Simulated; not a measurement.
# NbCl4 at 3 levels of theory: results, times and hardware

NbCl4 has 5 atoms, and is taken here with a charge of +1 and with spin multiplicity 3, which need not be its ground state. A run at the PBE-QIDH/def2-TZVP level (188 basis functions) finished in 37 s, on 4 threads of an Arm Neoverse V1, building on an earlier run. Every run below took under a minute.

Neighbour distances: Nb–Cl 2.29 Å. Single points, computed with an electronic-structure code. Settings: def2-TZVP (188 functions); unrestricted; no search from other starts; core potential. Each run used 4 threads of an Arm Neoverse V1.

| Method | Energy (hartree) | Wall time | Notes |
| --- | --- | --- | --- |
| PBE-D4 | −1896.97138 | 11 s | started from an earlier run |
| PBE0-D4 | −1897.05259 | 28 s |  |
| PBE-QIDH | −1896.60140 | 37 s | 20 frozen orbitals; started from an earlier run |

No ratio to PBE-D4 is drawn for PBE0-D4 or PBE-QIDH, because of different settings or a start from an earlier run.

The PBE-QIDH run was launched with `dft run in.yaml --threads 4 --pin off --events-out ev --progress --plain --max-ram 4787MiB`.

Each time is the wall time of a single run on a host shared with other jobs, which makes it rough. The times of the program are those of a development build of December 2026. Results belong to these settings; their convergence is not shown here.
